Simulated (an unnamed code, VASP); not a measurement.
CuTe2 at 5 levels of theory: results, times and hardware

The system is a crystal of composition CuTe2. A run at the HSE06 level (3 atoms, 5×5×4 k mesh) needed 33 min in VASP, with 1 MPI rank on an Intel Xeon Platinum 8559C (Emerald Rapids).

Cell: 3 atoms, space group P-3m1, edges of 3.994, 3.994 and 5.124 Å, angles of 90°, 90° and 120°, 23.59 Å³ per atom. Single points with forces and stress, run with VASP 6.6.1. Settings: plane waves to 520 eV with PAW (Cu, Te); no spin polarisation.

Method  k mesh  Gap (eV)  Pressure (GPa)  Largest force (eV/Å)  Wall time  Hardware                                                Notes
PBE     8×8×5   none      1.1             0.061                 71 s       1 MPI rank, Intel Xeon 6975P-C (Granite Rapids)         also bands on a path
RPBE    8×8×5   none      3.0             0.129                 69 s       1 MPI rank, Intel Xeon 6975P-C (Granite Rapids)         also bands on a path
TPSS    8×8×5   none      0.0             0.052                 4.6 min    1 MPI rank, Intel Xeon 6975P-C (Granite Rapids)         also bands on a path
r²SCAN  8×8×5   none      0.1             0.020                 4.5 min    1 MPI rank, Intel Xeon 6975P-C (Granite Rapids)         also bands on a path
HSE06   5×5×4   none      −0.9            0.123                 33 min     1 MPI rank, Intel Xeon Platinum 8559C (Emerald Rapids)

On like hardware and at like settings, r²SCAN took about 3.8 times as long as PBE. No ratio to PBE is drawn for HSE06, since the runs differ in hardware and settings. The time of HSE06 includes a first step with PBE, which took 30 s.

The cell is the same as above. Single points with forces, computed with the unnamed code. Settings: no spin polarisation.

Method  Basis        k mesh   Gap (eV)  Pressure (GPa)  Largest force (eV/Å)  Hardware                                        Notes
PBE     PAW, 600 eV  12×12×9  none      1.1             0.048                 2 threads, Intel Xeon 6975P-C (Granite Rapids)  also stress
r²SCAN  PAW, 500 eV  8×8×5    none      0.1             0.039                 2 threads, Arm Neoverse V1                      also stress and bands on a path
HSE06   PAW, 600 eV  5×5×4    none      –               0.100                 4 threads, AMD EPYC 9R45 (Zen 5)

No ratio to PBE is drawn for r²SCAN or HSE06, since the runs differ in hardware and settings.

Each step of the HSE06 (VASP) run was launched with:
    mpirun -np 1 vasp_std > vasp.out

Times are wall-clock times, each measured once on a host shared with other jobs, which makes it rough. Results belong to these settings; their convergence is not shown here.
